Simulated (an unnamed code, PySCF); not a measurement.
# C5H8N2Si at 4 levels of theory: results, times and hardware

C5H8N2Si (SMILES C=Cc1nccn1[SiH3]) has 16 atoms, and is taken here as neutral and with spin multiplicity 1. A run at the CCSD(T)/def2-SVP level (156 basis functions) took 49 s in the unnamed code, on 4 threads of an Arm Neoverse V1.

Neighbour distances include: Si–N 1.78 Å, C–N 1.32 to 1.39 Å, C–C 1.34 to 1.46 Å, Si–H 1.48 to 1.49 Å. Single points, run with the unnamed code. Each run used 4 threads of an Arm Neoverse V1.
- MP2 (def2-TZVPP, 371 functions; 12 frozen orbitals): 15 s; energy −593.26168 hartree, correlation energy −1.32088 hartree
- CCSD(T) (def2-SVP, 156 functions; 12 frozen orbitals): 49 s; energy −592.68539 hartree, correlation energy −1.18451 hartree

No cost ratio is given, since the runs differ in settings.

Another geometry was used too. Neighbour distances include: Si–N 1.75 Å, C–N 1.31 to 1.38 Å, C–C 1.33 to 1.44 Å, Si–H 1.46 Å. NMR calculation with field gradients, computed with PySCF 2.14.0 (with in-house routines). Settings: pcSseg-1 (183 functions); density fitting; PBE0. Result: mean C shielding 52.0 ppm, mean H shielding 25.62 ppm, HOMO–LUMO gap 5.31 eV.

Neighbour distances include: Si–N 1.75 Å, C–N 1.31 to 1.38 Å, C–C 1.33 to 1.44 Å, Si–H 1.46 Å. Single point, run with the unnamed code. Settings: def2-SVP (156 functions); no search from other starts. r²SCAN-D4 took 2.5 s on 4 threads of an Arm Neoverse V1. Result: energy −593.81429 hartree.

The CCSD(T)/def2-SVP run was launched with `dft run input.yaml --threads 4 --pin off --max-ram 7830MiB --events-out events.jsonl --progress --plain --runs-dir runs`.

Times are wall-clock times, each measured once on a host shared with other jobs, which makes it rough. The unnamed code was a development build of December 2026, and later builds may differ in speed. Unless noted, its times include a search for a lower state from other starts. Results belong to these settings; their convergence is not shown here.
